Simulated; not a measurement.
What PBE and CCSDT(Q) cost for GaP2H

GaP2H has 4 atoms, and is taken here as neutral and with spin multiplicity 3, which need not be its ground state. A run at the CCSDT(Q)/cc-pVDZ level (68 basis functions) needed 2.6 min, on 1 thread of an Arm Neoverse V2.

Neighbour distances: Ga–P 2.39 Å, P–P 1.99 Å, Ga–H 1.62 Å. Single points, computed with an electronic-structure code. Settings: cc-pVDZ (68 functions). Each one ran with 1 thread of an Arm Neoverse V2.

Method    Energy (hartree)  Correlation energy (hartree)  Dipole (D)  Wall time  Notes
LDA       −2602.50779       –                             –           6.0 s      unrestricted
PBE       −2607.46213       –                             –           10 s       unrestricted
r²SCAN    −2608.00147       –                             0.91        27 s       unrestricted; also forces
HF        −2605.23557       –                             –           13 s       unrestricted
B3LYP     −2608.14914       –                             –           6.0 s      unrestricted
PBE0      −2607.55548       –                             0.91        8.0 s      unrestricted; also forces
ωB97M-V   −2607.91840       –                             0.85        30 s       unrestricted; also forces
B2PLYP    −2607.38356       –                             –           8.5 s      24 frozen orbitals; unrestricted
MP2       −2621.98296       −0.26597                      –           17 s       24 frozen orbitals; restricted open-shell; scalar-relativistic
RPA@PBE   −2605.65884       −0.47177                      –           19 s       24 frozen orbitals; unrestricted
CCSD      −2605.52139       −0.29229                      –           60 s       24 frozen orbitals; unrestricted
CCSD(T)   −2605.53646       −0.31401                      –           42 s       24 frozen orbitals; restricted open-shell; also forces
CCSDT(Q)  −2605.53961       −0.31050                      –           2.6 min    24 frozen orbitals; unrestricted

No ratio to PBE is drawn for the higher levels, because of different settings or searches for a lower state. Some correlated runs don't start from the lowest Hartree–Fock determinant. ⟨S²⟩ of the unrestricted determinant reaches 2.41, against 2.00 for a pure spin state. The T1 diagnostic reaches 0.057, so coupled cluster is less dependable here than usual.

The CCSDT(Q) run was launched with:
    dft run in.yaml --threads 1 --pin off --events-out ev --progress --plain --max-ram 2393MiB

Each time is the wall time of a single run on a host shared with other jobs, which makes it rough. The times of the program are those of a development build of December 2026. Unless noted, its times include a search for a lower state from other starts. Results belong to these settings; their convergence is not shown here.
